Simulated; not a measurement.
# The cost of calculations on CH3AlFGe

CH3AlFGe (SMILES [CH2]=[Ge-][AlH][F]) has 7 atoms, and is taken here with a charge of −1 and with spin multiplicity 1. A run at the r²SCAN-D4/def2-SVPD level (129 basis functions) took 2.4 s, on 2 threads of an AMD EPYC 7R43 (Zen 3). Every run below took under ten seconds.

Neighbour distances include: Al–Ge 2.43 Å, Ge–C 1.84 Å, Al–F 1.71 Å, Al–H 1.67 Å. Single points, run with an electronic-structure code. Each one ran with 2 threads of an AMD EPYC 7R43 (Zen 3).

| Method | Basis | Energy (hartree) | Wall time | Notes |
| --- | --- | --- | --- | --- |
| r²SCAN-D4 | def2-SVPD (129 functions) | −2458.72853 | 2.4 s | no search from other starts |
| HF | STO-3G (40 functions) | −2427.74939 | 0.26 s |  |

No cost ratio is given, since the runs differ in settings.

The r²SCAN-D4/def2-SVPD run was launched with `dft run input.yaml --threads 2 --pin off --max-ram 4350MiB --events-out events.jsonl --progress --plain --runs-dir runs`.

Each time is the wall time of a single run on a shared host, where other jobs can slow it. The times of the program are those of a development build of December 2026. Unless noted, its times include a search for a lower state from other starts. The results hold for the settings shown, and need not be converged.
